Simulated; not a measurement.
# What LDA and CCSD(T) cost for CH3IOZn

CH3IOZn (SMILES O[CH2][Zn][I]) has 7 atoms, and is taken here as neutral and with spin multiplicity 1. A run at the CCSD(T)/def2-TZVPP level (218 basis functions) took 88 s, on 4 threads of an Intel Xeon at 2.8 GHz. Every run below took under five minutes.

Neighbour distances include: Zn–I 2.44 Å, Zn–C 1.98 Å, C–O 1.42 Å, O–H 0.96 Å. Single points, run with an electronic-structure code. Settings: core potential. Each one ran with 4 threads of an Intel Xeon at 2.8 GHz.

| Method | Basis | Energy (hartree) | Correlation energy (hartree) | HOMO–LUMO gap (eV) | Dipole (D) | Wall time | Notes |
| --- | --- | --- | --- | --- | --- | --- | --- |
| LDA | def2-TZVPP (218 functions) | −2188.11019 | – | 4.11 | – | 1.0 s |  |
| revPBE-D4 | def2-TZVPP (218 functions) | −2192.22464 | – | 4.15 | – | 1.5 s |  |
| B97M-V | def2-TZVPP (218 functions) | −2191.92601 | – | 4.51 | – | 6.0 s |  |
| r²SCAN-D4 | def2-TZVPP (218 functions) | −2192.36755 | – | 4.67 | 2.14 | 3.3 s | also forces |
| CAM-B3LYP-D4 | def2-TZVPP (218 functions) | −2192.39818 | – | 8.29 | – | 2.9 s |  |
| HSE06-D4 | def2-TZVPP (218 functions) | −2191.95719 | – | 5.40 | – | 2.8 s |  |
| PBE0-D4 | def2-TZVPP (218 functions) | −2191.96609 | – | 6.15 | – | 2.5 s |  |
| PBE-QIDH | def2-TZVPP (218 functions) | −2191.54539 | – | – | – | 4.2 s | 15 frozen orbitals |
| MP2 | def2-QZVPP (386 functions) | −2190.72474 | −1.65163 | – | – | 11 s | 15 frozen orbitals |
| RPA@PBE | def2-TZVPP (218 functions) | −2190.84619 | −1.89378 | – | – | 3.7 s | 15 frozen orbitals |
| CCSD(T) | def2-TZVPP (218 functions) | −2190.41386 | −1.38882 | – | – | 88 s | 15 frozen orbitals |

At the same numerical settings on the same kind of machine, PBE-QIDH/def2-TZVPP took about 4.2 times as long as LDA/def2-TZVPP, RPA@PBE/def2-TZVPP about 3.7 times and CCSD(T)/def2-TZVPP about 88 times. No ratio to LDA/def2-TZVPP is drawn for r²SCAN-D4/def2-TZVPP or MP2/def2-QZVPP, since the runs differ in settings.

The CCSD(T)/def2-TZVPP run was launched with `dft run in.yaml --threads 4 --pin off --events-out ev --progress --plain --max-ram 10444MiB`.

Times are wall-clock times, each measured once on a host shared with other jobs, which makes it rough. The times of the program are those of a development build of December 2026. Unless noted, its times include a search for a lower state from other starts. Results belong to these settings; their convergence is not shown here.
